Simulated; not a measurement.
The cost of calculations on C10H10O2

C10H10O2 (SMILES CC(=O)CC(=O)c1ccccc1) has 22 atoms, and is taken here as neutral and with spin multiplicity 1. A run at the CCSD(T)/def2-TZVPP level (512 basis functions) needed 89 s, on one NVIDIA H100 GPU and 4 threads of an AMD EPYC 7R13 (Zen 3). Every run below took under five minutes.

Neighbour distances: C–O 1.20 to 1.21 Å, C–C 1.38 to 1.52 Å, C–H 1.08 to 1.09 Å. Single points, run with an electronic-structure code. Each run used one NVIDIA H100 GPU and 4 threads of an AMD EPYC 7R13 (Zen 3).

Method     Basis                       Energy (hartree)  Correlation energy (hartree)  HOMO–LUMO gap (eV)  Dipole (D)  Wall time  Notes
BLYP-D4    def2-TZVPP (512 functions)  −537.60377        –                             2.99                –           3.5 s
revPBE-D4  def2-TZVPP (512 functions)  −537.66059        –                             2.95                –           3.1 s
B97M-V     def2-TZVPP (512 functions)  −537.72519        –                             3.60                –           4.4 s
r²SCAN-D4  def2-TZVPP (512 functions)  −537.45029        –                             3.35                1.09        4.1 s      also forces
HSE06-D4   def2-TZVPP (512 functions)  −537.10446        –                             4.62                –           7.0 s
LC-ωPBE    def2-TZVPP (512 functions)  −537.36422        –                             10.27               –           6.5 s
PBE0-D4    def2-TZVPP (512 functions)  −537.13453        –                             5.41                –           3.6 s
B2PLYP     def2-TZVPP (512 functions)  −537.30173        –                             –                   –           6.0 s      12 frozen orbitals
MP2        def2-QZVPP (984 functions)  −536.64301        −2.17969                      –                   –           13 s       12 frozen orbitals
RPA@PBE    def2-TZVPP (512 functions)  −537.53533        −3.21682                      –                   –           8.5 s      12 frozen orbitals
CCSD(T)    def2-TZVPP (512 functions)  −536.62746        −2.18677                      –                   –           89 s       12 frozen orbitals

No ratio to BLYP-D4/def2-TZVPP is drawn for the higher levels, because of different settings or a GPU on a shared host.

The CCSD(T)/def2-TZVPP run was launched with:
    dft run in.yaml --threads 4 --pin off --events-out ev --progress --plain --max-ram 66560MiB --backend cuda --devices 0, --max-vram 37GiB

Times are wall-clock times, each measured once on a shared host, where other jobs can slow it. Other jobs may have used the GPU too. The program was a development build of December 2026, and later builds may differ in speed. Unless noted, its times include a search for a lower state from other starts. Results belong to these settings; their convergence is not shown here.
